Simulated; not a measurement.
# Timings for Ge2Te3: PBE, RPA@PBE and more

Ge2Te3 has 5 atoms, and is taken here with a charge of −1 and with spin multiplicity 2. A run at the RPA@PBE/def2-TZVPD level (285 basis functions) needed 46 s, on 4 threads of an Arm Neoverse V1, building on an earlier run.

Neighbour distances: Ge–Te 2.73 Å, Ge–Ge 2.84 Å. Single points, computed with an electronic-structure code. Settings: def2-TZVPD (285 functions); unrestricted; no search from other starts; core potential; started from an earlier run. Hardware for each run: 4 threads of an Arm Neoverse V1.

| Method | Energy (hartree) | Correlation energy (hartree) | Wall time | Notes |
| --- | --- | --- | --- | --- |
| PBE-D4 | −4957.72684 | – | 15 s | also forces |
| revPBE-D4 | −4958.18920 | – | 14 s |  |
| r²SCAN-D4 | −4958.64701 | – | 30 s |  |
| PBE0-D4 | −4957.87115 | – | 34 s |  |
| PBE-QIDH | −4956.70840 | – | 45 s | 30 frozen orbitals |
| MP2 | −4953.83769 | −1.88338 | 38 s | 30 frozen orbitals |
| RPA@PBE | −4954.30602 | −2.44228 | 46 s | 30 frozen orbitals |

No ratio to PBE-D4 is drawn for the higher levels, since the runs differ in settings.

The RPA@PBE run was launched with `dft run in.yaml --threads 4 --pin off --events-out ev --progress --plain --max-ram 4787MiB`.

Each time is the wall time of a single run on a host shared with other jobs, which makes it rough. The program was a development build of December 2026, and later builds may differ in speed. Results belong to these settings; their convergence is not shown here.
